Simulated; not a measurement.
# CrIr3: results and run times by method

The system is a crystal of composition CrIr3. A run at the r²SCAN level (8 atoms, 9×9×8 k mesh) finished in 6.0 min, on 2 threads of an Arm Neoverse N1. Every run below took under ten minutes.

Cell: 8 atoms, space group P6_3/mmc, edges of 5.425, 5.425 and 4.319 Å, angles of 90°, 90° and 120°, 13.76 Å³ per atom. Single points with forces, stress and populations, computed with an electronic-structure code. Settings: spin-polarised.

| Method | Basis | k mesh | Gap (eV) | Pressure (GPa) | Largest force (eV/Å) | Net moment (μB) | Wall time | Hardware | Notes |
| --- | --- | --- | --- | --- | --- | --- | --- | --- | --- |
| PBE | PAW, 420 eV | 12×12×8 | none | 1.2 | 0.240 | 1.31 | 77 s | 2 threads, Arm Neoverse V2 |  |
| r²SCAN | PAW, 500 eV | 9×9×8 | none | −1.8 | 0.051 | 1.97 | 6.0 min | 2 threads, Arm Neoverse N1 | also Bader charges and fields on a grid |

No ratio is drawn from the two times, since the runs differ in hardware and settings.

The r²SCAN run was launched with `dft run input.yaml --threads 2 --pin off --max-ram 4096MiB --backend cpu --events-out ev --progress --plain --runs-dir out`.

Times are wall-clock times, each measured once on a shared host, where other jobs can slow it. The program was a development build of December 2026, and later builds may differ in speed. With spin, its times can include a search for a lower state. The results hold for the settings shown, and need not be converged.
